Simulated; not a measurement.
# The cost of calculations on CsMgAsH12O10

The system is a periodic cell of composition CsMgAsH12O10. A run at the r²SCAN level (25 atoms, 4×4×4 k mesh) took 43 s, on 1 thread of an Intel Xeon Platinum 8259CL (Cascade Lake). Every run below took under five minutes.

Cell: 25 atoms, space group F-43m, edges of 7.164 Å, angles of 60°, 10.40 Å³ per atom. Single points with forces, stress, populations, fields on a grid and field gradients, run with an electronic-structure code. Settings: a 4×4×4 k mesh. Hardware for each run: 1 thread of an Intel Xeon Platinum 8259CL (Cascade Lake).

| Method | Basis | Gap (eV) | Pressure (GPa) | Largest force (eV/Å) | Wall time | Notes |
| --- | --- | --- | --- | --- | --- | --- |
| PBE+SOC | fully relativistic PAW, 420 eV | 4.40 | 2.3 | 0.009 | 2.8 min | noncollinear spin |
| r²SCAN | PAW, 500 eV | 4.94 | −1.2 | 0.698 | 43 s | no spin polarisation |

No ratio is drawn from the two times, since the runs differ in settings.

The r²SCAN run was launched with `dft run input.yaml --threads 1 --pin off --max-ram 2560MiB --backend cpu --events-out ev --progress --plain --runs-dir out`.

Each time is the wall time of a single run on a host shared with other jobs, which makes it rough. The times of the program are those of a development build of December 2026. With spin, its times can include a search for a lower state. Gaps are read on the k mesh, which can miss the band edges. The results hold for the settings shown, and need not be converged.
